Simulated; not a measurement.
# How long does CCSD(T) take for C3H9BGe?

C3H9BGe (SMILES BC1C[CH]1[GeH3]) has 14 atoms, and is taken here as neutral and with spin multiplicity 1. A run at the CCSD(T)/def2-SVP level (133 basis functions) needed 24 s, on 2 threads of an Intel Xeon Platinum 8259CL (Cascade Lake). Every run below took under a minute.

Neighbour distances include: Ge–C 1.96 Å, C–C 1.48 to 1.56 Å, B–C 1.53 Å, Ge–H 1.54 Å. Single points, computed with an electronic-structure code. Each one ran with 2 threads of an Intel Xeon Platinum 8259CL (Cascade Lake).

| Method | Basis | Energy (hartree) | Correlation energy (hartree) | Wall time | Notes |
| --- | --- | --- | --- | --- | --- |
| MP2 | def2-TZVPP (298 functions) | −2219.76087 | −0.87291 | 12 s | 13 frozen orbitals |
| CCSD(T) | def2-SVP (133 functions) | −2219.28739 | −0.81608 | 24 s | 13 frozen orbitals |

No ratio is drawn from the two times, since the runs differ in settings.

Another geometry was used too. Neighbour distances include: Ge–C 1.95 Å, C–C 1.48 to 1.53 Å, B–C 1.53 Å, Ge–H 1.49 to 1.50 Å. Single point, run with an electronic-structure code. Settings: def2-SVP (133 functions); no search from other starts. r²SCAN-D4 took 2.7 s on 2 threads of an Intel Xeon Platinum 8259CL (Cascade Lake). Result: energy −2221.05602 hartree, HOMO–LUMO gap 5.53 eV.

The CCSD(T)/def2-SVP run was launched with `dft run input.yaml --threads 2 --pin off --max-ram 5220MiB --events-out events.jsonl --progress --plain --runs-dir runs`.

Each time is the wall time of a single run on a shared host, where other jobs can slow it. The times of the program are those of a development build of December 2026. Unless noted, its times include a search for a lower state from other starts. The results hold for the settings shown, and need not be converged.
